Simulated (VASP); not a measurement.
# Na3Hg at 2 levels of theory: results, times and hardware

The system is a periodic cell of composition Na3Hg. A run at the r²SCAN level (4 atoms, 8×8×8 k mesh) took 9.7 min in VASP, with 1 MPI rank on an AMD EPYC (Zen 5).

Cell: 4 atoms, edges of 5.385 Å, angles of 59.9°, 27.54 Å³ per atom. Single points with forces and stress, computed with VASP 6.6.1. Settings: no spin polarisation.
- PBE (plane waves to 520 eV with PAW (Hg, Na_pv); 9×9×9 mesh): 3.8 min with 1 MPI rank on an Intel Xeon Platinum 8488C (Sapphire Rapids); no gap, pressure 0.7 GPa, largest force 0.006 eV/Å
- r²SCAN (plane waves to 550 eV with PAW (Hg, Na_pv); 8×8×8 mesh): 9.7 min with 1 MPI rank on an AMD EPYC (Zen 5); no gap, pressure 0.1 GPa, largest force 0.019 eV/Å

No cost ratio is given, since the runs differ in hardware and settings. The time of r²SCAN includes a first step with PBE, which took 1.7 min.

Each step of the r²SCAN run was launched with `mpirun -np 1 vasp_std > vasp.out`.

Times are wall-clock times, each measured once on a shared host, where other jobs can slow it. The results hold for the settings shown, and need not be converged.
